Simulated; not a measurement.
# Ni16Si16F at 3 levels of theory: results, times and hardware

The system is a supercell of composition Ni16Si16F. A run at the r²SCAN level (33 atoms, 3×2×3 k mesh) needed 64 s, on 8 threads of an AMD EPYC 7R43 (Zen 3). Every run below took under five minutes.

Cell: 33 atoms, edges of 8.324 Å, angles of 103.8°, 131.8° and 95.5°, 11.85 Å³ per atom. Single points with forces, computed with an electronic-structure code. Settings: a 3×2×3 k mesh; no spin polarisation. Each run used 8 threads of an AMD EPYC 7R43 (Zen 3).
- LDA (plane waves to 420 eV with PAW (an earlier set)): 26 s; no gap, largest force 0.361 eV/Å
- PBEsol (plane waves to 420 eV with PAW (an earlier set)): 36 s; no gap, largest force 0.143 eV/Å
- r²SCAN (plane waves to 500 eV with PAW (an earlier set)): 64 s; no gap, largest force 0.368 eV/Å

No ratio to LDA is drawn for r²SCAN, since the runs differ in settings.

The r²SCAN run was launched with `dft run input.yaml --threads 8 --pin off --max-ram 18841MiB --backend cpu --events-out ev --progress --plain --runs-dir out`.

Times are wall-clock times, each measured once on a shared host, where other jobs can slow it. The times of the program are those of a development build of December 2026. Results belong to these settings; their convergence is not shown here.
